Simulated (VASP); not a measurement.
# How long does r²SCAN take for Ca2Zn?

The system is a crystal of composition Ca2Zn. A run at the r²SCAN level (6 atoms, 3×3×6 k mesh) took 12 min in VASP, with 1 MPI rank on an Intel Xeon Platinum 8375C (Ice Lake).

Cell: 6 atoms, space group P4_2/mnm, edges of 7.458, 7.458 and 3.948 Å, angles of 90°, 36.61 Å³ per atom. Single points with forces and stress, run with VASP 6.6.1. Settings: plane waves to 520 eV with PAW (Ca_sv, Zn); no spin polarisation.
- PBE (4×4×7 mesh; also fields on a grid): 2.6 min with 1 MPI rank on an Intel Xeon 6975P-C (Granite Rapids); no gap, pressure −0.1 GPa, largest force 0.020 eV/Å
- r²SCAN (3×3×6 mesh): 12 min with 1 MPI rank on an Intel Xeon Platinum 8375C (Ice Lake); no gap, pressure −0.3 GPa, largest force 0.046 eV/Å

No cost ratio is given, since the runs differ in hardware and settings. The time of r²SCAN includes a first step with PBE, which took 2.7 min. A busy host probably lengthened the run of r²SCAN.

The starting cell is the same as above. Relaxation of cell and atoms, run with VASP 6.6.1. Settings: plane waves to 600 eV with PAW (Ca_sv, Zn); a 3×3×5 k mesh; no spin polarisation. r²SCAN took 24 min with 1 MPI rank on an Intel Xeon. Result: relaxed volume 36.19 Å³/atom, no gap.

The time of r²SCAN includes a first step with PBE, which took 62 s.

Each step of the r²SCAN (single point) run was launched with `mpirun -np 1 vasp_std > vasp.out`.

Each time is the wall time of a single run on a shared host, where other jobs can slow it. Results belong to these settings; their convergence is not shown here.
